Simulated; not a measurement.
# The cost of calculations on CH6AlBO

CH6AlBO (SMILES OC[BH][AlH2]) has 10 atoms, and is taken here as neutral and with spin multiplicity 1. A run at the CCSD(T)/def2-TZVPP level (219 basis functions) needed 90 s, on 2 threads of an Arm Neoverse V2.

Neighbour distances include: Al–B 2.13 Å, C–O 1.41 Å, B–C 1.55 Å, Al–H 1.59 Å. Single points, run with an electronic-structure code. Hardware for each run: 2 threads of an Arm Neoverse V2.

| Method | Basis | Energy (hartree) | Correlation energy (hartree) | HOMO–LUMO gap (eV) | Dipole (D) | Wall time | Notes |
| --- | --- | --- | --- | --- | --- | --- | --- |
| LDA | def2-TZVPP (219 functions) | −381.92462 | – | 3.25 | – | 1.5 s |  |
| revPBE-D4 | def2-TZVPP (219 functions) | −384.13280 | – | 3.48 | – | 2.6 s |  |
| B97M-V | def2-TZVPP (219 functions) | −384.14678 | – | 3.90 | – | 12 s |  |
| r²SCAN-D4 | def2-TZVPP (219 functions) | −384.10070 | – | 3.97 | 1.92 | 6.5 s | also forces |
| HSE06-D4 | def2-TZVPP (219 functions) | −383.91751 | – | 4.77 | – | 3.6 s |  |
| PBE0-D4 | def2-TZVPP (219 functions) | −383.93207 | – | 5.55 | – | 3.3 s |  |
| r²SCAN0-D4 | def2-TZVPP (219 functions) | −384.08138 | – | 5.88 | – | 6.0 s |  |
| B2PLYP | def2-TZVPP (219 functions) | −383.97717 | – | – | – | 6.0 s | 8 frozen orbitals |
| MP2 | def2-QZVPP (421 functions) | −383.47452 | −0.63299 | – | – | 26 s | 8 frozen orbitals |
| RPA@PBE | def2-TZVPP (219 functions) | −383.80813 | −1.02751 | – | – | 9.0 s | 8 frozen orbitals |
| CCSD(T) | def2-TZVPP (219 functions) | −383.48499 | −0.65739 | – | – | 90 s | 8 frozen orbitals |

At the same numerical settings on the same kind of machine, B2PLYP/def2-TZVPP took about 4.0 times as long as LDA/def2-TZVPP, RPA@PBE/def2-TZVPP about 6.0 times and CCSD(T)/def2-TZVPP about 60 times. No ratio to LDA/def2-TZVPP is drawn for r²SCAN-D4/def2-TZVPP or MP2/def2-QZVPP, since the runs differ in settings.

The CCSD(T)/def2-TZVPP run was launched with `dft run in.yaml --threads 2 --pin off --events-out ev --progress --plain --max-ram 4352MiB`.

Each time is the wall time of a single run on a host shared with other jobs, which makes it rough. The times of the program are those of a development build of December 2026. Unless noted, its times include a search for a lower state from other starts. Results belong to these settings; their convergence is not shown here.
